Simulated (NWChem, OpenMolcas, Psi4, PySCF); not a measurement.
The cost of calculations on CBr2Cl2

CBr2Cl2 (SMILES ClC(Cl)(Br)Br) has 5 atoms, and is taken here as neutral and with spin multiplicity 1. A run at the CCSD(T)/6-31G* level (114 basis functions) took 1.9 min in PySCF, on 1 thread of an Intel Xeon at 2.7 GHz.

Neighbour distances: C–Br 1.94 Å, C–Cl 1.76 Å. Single points, run with PySCF 2.14.0.

Method   Basis                    Energy (hartree)  Correlation energy (hartree)  HOMO–LUMO gap (eV)  Dipole (D)  Wall time  Hardware                                                Notes
PBE      6-31G* (114 functions)   −6104.93684       –                             3.86                0.00        39 s       1 thread, Intel Xeon at 2.7 GHz
revPBE   6-31G* (114 functions)   −6105.50801       –                             3.89                0.01        39 s       1 thread, Intel Xeon at 2.7 GHz
M06-L    6-31G* (114 functions)   −6105.90643       –                             4.36                0.29        63 s       1 thread, Intel Xeon at 2.7 GHz
r²SCAN   6-31G* (114 functions)   −6106.00330       –                             4.26                0.02        61 s       1 thread, Intel Xeon at 2.7 GHz
HF       3-21G (79 functions)     −6072.27950       –                             13.10               0.82        2.4 s      1 thread, Intel Xeon at 2.7 GHz
B3LYP    6-31G* (114 functions)   −6106.19758       –                             5.64                0.05        37 s       1 thread, Intel Xeon at 2.7 GHz
BHLYP    6-31G* (114 functions)   −6106.07127       –                             8.39                0.12        32 s       1 thread, Intel Xeon at 2.7 GHz
PBE0     6-31G* (114 functions)   −6105.18627       –                             6.15                0.07        37 s       1 thread, Intel Xeon at 2.7 GHz
B2PLYP   6-31G* (114 functions)   −6104.99870       –                             –                   –           51 s       1 thread, Intel Xeon at 2.7 GHz                         29 frozen orbitals
MP2      6-31G** (114 functions)  −6101.88037       −0.90404                      –                   –           3.0 min    1 thread, Intel Xeon at 2.5 GHz (Skylake/Cascade Lake)  29 frozen orbitals; also forces
CCSD(T)  6-31G* (114 functions)   −6101.92371       −0.94739                      –                   –           1.9 min    1 thread, Intel Xeon at 2.7 GHz                         29 frozen orbitals

On like hardware and at like settings, PBE0/6-31G* took about as long as PBE/6-31G*, B2PLYP/6-31G* about 1.3 times as long and CCSD(T)/6-31G* about 2.9 times as long. No ratio to PBE/6-31G* is drawn for MP2/6-31G**, since the runs differ in hardware and settings.

The geometry is the same as above. Single points, run with Psi4 1.11.

Method      Basis                   Energy (hartree)  Correlation energy (hartree)  HOMO–LUMO gap (eV)  Dipole (D)  Hardware                                               Notes
PBE         6-31G* (114 functions)  −6104.93684       –                             3.86                0.00        1 thread, Intel Xeon at 2.7 GHz                        also forces
HF          6-31G* (114 functions)  −6100.97633       –                             13.03               0.18        1 thread, Intel Xeon Platinum 8375C (Ice Lake)         also forces
B3LYP       6-31G* (123 functions)  −6106.22199       –                             5.63                0.04        1 thread, AMD EPYC 9R14 (Zen 4)                        Cartesian functions
DSD-PBEP86  6-31G* (114 functions)  −6103.63587       –                             –                   –           1 thread, Intel Xeon Platinum 8488C (Sapphire Rapids)  29 frozen orbitals; density fitting for correlation
MP2         6-31G* (114 functions)  −6101.88037       −0.90404                      –                   –           1 thread, Intel Xeon Platinum 8375C (Ice Lake)         29 frozen orbitals
MP3         6-31G* (114 functions)  −6101.88732       −0.91099                      –                   –           1 thread, Intel Xeon Platinum 8488C (Sapphire Rapids)  29 frozen orbitals
CCSD        6-31G* (114 functions)  −6101.89896       −0.92263                      –                   –           1 thread, Intel Xeon 6975P-C (Granite Rapids)          29 frozen orbitals

No ratio to PBE is drawn for the higher levels, since the runs differ in hardware and settings. MP2 gives 98 % of the correlation energy of CCSD.

The geometry is the same as above. Single points, computed with NWChem 7.3.0. Settings: 6-31G* (114 functions).

Method  Energy (hartree)  Correlation energy (hartree)  HOMO–LUMO gap (eV)  Dipole (D)  Hardware                                             Notes
BLYP    −6106.14678       –                             3.81                0.01        1 thread, Intel Xeon 6975P-C (Granite Rapids)        also forces
r²SCAN  −6106.00332       –                             4.26                0.02        1 thread, Intel Xeon 6975P-C (Granite Rapids)        also forces
HF      −6100.97633       –                             13.03               0.18        1 thread, Intel Xeon Platinum 8375C (Ice Lake)       also forces
B3LYP   −6106.19758       –                             5.64                0.05        1 thread, Intel Xeon 6975P-C (Granite Rapids)        also forces
B2PLYP  −6104.99870       –                             –                   –           1 thread, Intel Xeon Platinum 8259CL (Cascade Lake)  29 frozen orbitals
MP2     −6101.88037       −0.90404                      –                   –           1 thread, AMD EPYC 9R14 (Zen 4)                      29 frozen orbitals; also forces

The geometry is the same as above. Single points, run with OpenMolcas 26.06. Settings: 6-31G* (114 functions). Each run used 1 thread of an Arm Neoverse V1.

Method  Energy (hartree)  Correlation energy (hartree)  HOMO–LUMO gap (eV)  Dipole (D)  Notes
PBE     −6104.93685       –                             3.86                0.00        also forces
r²SCAN  −6106.00350       –                             4.26                0.02        also forces
HF      −6100.97633       –                             13.03               0.18        also forces
B3LYP   −6106.19758       –                             5.64                0.05        also forces
B2PLYP  −6104.99870       –                             –                   –           29 frozen orbitals
MP2     −6101.88037       −0.90404                      –                   –           29 frozen orbitals

The CCSD(T)/6-31G* run was launched with:
    OMP_NUM_THREADS=1 python calc.py

Times are wall-clock times, each measured once on a shared host, where other jobs can slow it. The results hold for the settings shown, and need not be converged.
